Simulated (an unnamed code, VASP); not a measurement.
# What r²SCAN cost for SrCo

The system is a crystal of composition SrCo. A relaxation of cell and atoms at the r²SCAN level (2 atoms, 12×12×12 k mesh) took 2.2 min in the unnamed code, on 1 thread of an Arm Neoverse V2.

Starting cell: 2 atoms, space group Pm-3m, edges of 3.822 Å, angles of 90°, 27.92 Å³ per atom. Relaxation of cell and atoms, computed with the unnamed code. Further output: populations and fields on a grid. Settings: plane waves to 500 eV with PAW; a 12×12×12 k mesh; spin-polarised. r²SCAN took 2.2 min on 1 thread of an Arm Neoverse V2. Result: relaxed volume 27.53 Å³/atom, no gap, net moment 1.41 μB.

Another cell: 2 atoms, space group Pm-3m, edges of 3.661 Å, angles of 90°, 24.53 Å³ per atom. Single point with populations, computed with VASP 6.6.1. Settings: plane waves to 600 eV with PAW (Co, Sr_sv); a 12×12×12 k mesh; spin-polarised; PBE. Result: no gap, pressure 0.1 GPa, net moment 1.13 μB.

The r²SCAN run was launched with `dft run input.yaml --threads 1 --pin off --max-ram 2560MiB --backend cpu --events-out ev --progress --plain --runs-dir out`.

Each time is the wall time of a single run on a shared host, where other jobs can slow it. The times of the unnamed code are those of a development build of December 2026. With spin, its times can include a search for a lower state. Some runs may not have reached the lowest state. The results hold for the settings shown, and need not be converged.
